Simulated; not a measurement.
# How long does HSE06 take for ZnBr2?

The system is a crystal of composition ZnBr2. A run at the HSE06 level (6 atoms, 6×6×2 k mesh) needed 39 s, on 4 threads of an Arm Neoverse V1. Every run below took under five minutes.

Cell: 6 atoms, space group P6_3/mmc, edges of 3.628, 3.628 and 13.109 Å, angles of 90°, 90° and 120°, 24.90 Å³ per atom. Single points with forces and stress, run with an electronic-structure code. Settings: no spin polarisation.

| Method | Basis | k mesh | Gap (eV) | Pressure (GPa) | Largest force (eV/Å) | Wall time | Hardware | Notes |
| --- | --- | --- | --- | --- | --- | --- | --- | --- |
| PBE | PAW, 420 eV | 12×12×2 | 2.31 | 2.5 | 0.105 | 7.0 s | 2 threads, Arm Neoverse V1 | also bands on a path |
| PBEsol | PAW, 420 eV | 6×6×2 | 2.18 | −0.4 | 0.123 | 2.1 s | 4 threads, Arm Neoverse V1 | also fields on a grid |
| r²SCAN | PAW, 500 eV | 12×12×2 | 2.90 | 0.9 | 0.017 | 16 s | 2 threads, Arm Neoverse V1 | also bands on a path |
| HSE06 | PAW, 420 eV | 6×6×2 | 3.47 | 1.4 | 0.062 | 39 s | 4 threads, Arm Neoverse V1 | also fields on a grid |

With matching settings and hardware, HSE06 took about 19 times as long as PBEsol. No ratio to PBEsol is drawn for r²SCAN, since the runs differ in hardware and settings. The gap is 1.29 eV wider with HSE06 than with PBEsol.

Starting cell: 6 atoms, space group P6_3/mmc, edges of 3.614, 3.614 and 13.612 Å, angles of 90°, 90° and 120°, 25.65 Å³ per atom. Relaxation of cell and atoms, run with an electronic-structure code. Further output: fields on a grid. Settings: plane waves to 500 eV with PAW; a 12×12×2 k mesh; no spin polarisation. r²SCAN+rVV10 took 89 s on 2 threads of an Arm Neoverse V2. Result: relaxed volume 24.91 Å³/atom, gap 2.85 eV.

The HSE06 run was launched with `dft run input.yaml --threads 4 --pin off --max-ram 4608MiB --backend cpu --events-out ev --progress --plain --runs-dir out`.

Times are wall-clock times, each measured once on a shared host, where other jobs can slow it. The program was a development build of December 2026, and later builds may differ in speed. Gaps are read on the k mesh, which can miss the band edges. Results belong to these settings; their convergence is not shown here.
